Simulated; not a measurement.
# Mg8InGa15O32 at 2 levels of theory: results, times and hardware

The system is a supercell of composition Mg8InGa15O32. A run at the HSE06 level (56 atoms, 1×1×1 shifted k mesh) finished in 4.1 min, on 7 threads of an Arm Neoverse V2. Every run below took under five minutes.

Cell: 56 atoms, edges of 8.360 Å, angles of 90°, 10.43 Å³ per atom. Single point with forces, populations and analysis of states, run with an electronic-structure code. Settings: plane waves to 420 eV with PAW; a 1×1×1 shifted k mesh; no spin polarisation; symmetry off. HSE06 took 4.1 min on 7 threads of an Arm Neoverse V2. Result: gap 5.70 eV, largest force 0.136 eV/Å.

Starting cell: 56 atoms, edges of 8.360 Å, angles of 90°, 10.43 Å³ per atom. Its atoms' positions may differ from those above. Relaxation of the atoms, computed with an electronic-structure code. Further output: populations. Settings: plane waves to 420 eV with PAW; a 1×1×1 shifted k mesh; no spin polarisation; symmetry off. PBEsol took 75 s on 7 threads of an Arm Neoverse V2. Result: gap 4.01 eV.

The HSE06 run was launched with `dft run in.yaml --threads 7 --pin off --max-ram 13300MiB --runs-dir r --events-out ev --progress --plain`.

Each time is the wall time of a single run on a shared host, where other jobs can slow it. The times of the program are those of a development build of December 2026. Gaps lie between the cell's highest filled and lowest empty level on the k mesh. The 1×1×1 mesh is coarse, and a denser one would cost more. Results belong to these settings; their convergence is not shown here.
